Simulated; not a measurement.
# Timings for BaMgTe2: PBEsol and HSE06

The system is a crystal of composition BaMgTe2. A run at the HSE06 level (4 atoms, 4×4×4 k mesh) needed 70 s, on 4 threads of an Arm Neoverse N1. Every run below took under five minutes.

Cell: 4 atoms, space group R-3m, edges of 8.017 Å, angles of 33.2°, 34.46 Å³ per atom. Single points with forces and stress, run with an electronic-structure code. Settings: plane waves to 420 eV with PAW; a 4×4×4 k mesh; no spin polarisation. Hardware for each run: 4 threads of an Arm Neoverse N1.

| Method | Gap (eV) | Pressure (GPa) | Largest force (eV/Å) | Wall time |
| --- | --- | --- | --- | --- |
| PBEsol | 1.38 | −1.4 | 0.027 | 2.6 s |
| HSE06 | 2.13 | −0.4 | 0.025 | 70 s |

At the same numerical settings on the same kind of machine, HSE06 took about 27 times as long as PBEsol. From PBEsol to HSE06 the gap goes from 1.38 to 2.13 eV.

The HSE06 run was launched with `dft run input.yaml --threads 4 --pin off --max-ram 3686MiB --backend cpu --events-out ev --progress --plain --runs-dir out`.

Times are wall-clock times, each measured once on a shared host, where other jobs can slow it. The program was a development build of December 2026, and later builds may differ in speed. Gaps are read on the k mesh, which can miss the band edges. The results hold for the settings shown, and need not be converged.
